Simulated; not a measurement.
# The cost of calculations on Pb3TeCl4

Pb3TeCl4 has 8 atoms, and is taken here as neutral and with spin multiplicity 1. A run at the MP2/def2-SVP level (176 basis functions) finished in 11 s, on 4 threads of an Arm Neoverse N1, building on an earlier run.

Neighbour distances: Pb–Pb 3.61 Å, Pb–Te 2.99 to 3.03 Å, Pb–Cl 2.66 to 2.95 Å. Single points, run with an electronic-structure code. Settings: no search from other starts; core potential; started from an earlier run. Hardware for each run: 4 threads of an Arm Neoverse N1.
- PBE-D4 (def2-TZVP, 348 functions; also forces): 18 s; energy −2687.28755 hartree, HOMO–LUMO gap 3.26 eV, dipole 2.62 D
- B97M-V (def2-TZVP, 348 functions): 65 s; energy −2687.43216 hartree, HOMO–LUMO gap 3.54 eV
- r²SCAN-D4 (def2-TZVP, 348 functions): 33 s; energy −2688.18640 hartree, HOMO–LUMO gap 3.70 eV
- PBE0-D4 (def2-TZVP, 348 functions): 47 s; energy −2687.34271 hartree, HOMO–LUMO gap 4.81 eV
- ωB97M-V (def2-TZVP, 348 functions): 93 s; energy −2687.57992 hartree, HOMO–LUMO gap 8.15 eV
- MP2 (def2-SVP, 176 functions; 36 frozen orbitals): 11 s; energy −2681.20677 hartree, correlation energy −0.92011 hartree

No ratio to PBE-D4/def2-TZVP is drawn for the higher levels, since the runs differ in settings.

The MP2/def2-SVP run was launched with `dft run in.yaml --threads 4 --pin off --events-out ev --progress --plain --max-ram 8704MiB`.

Each time is the wall time of a single run on a shared host, where other jobs can slow it. The times of the program are those of a development build of December 2026. Results belong to these settings; their convergence is not shown here.
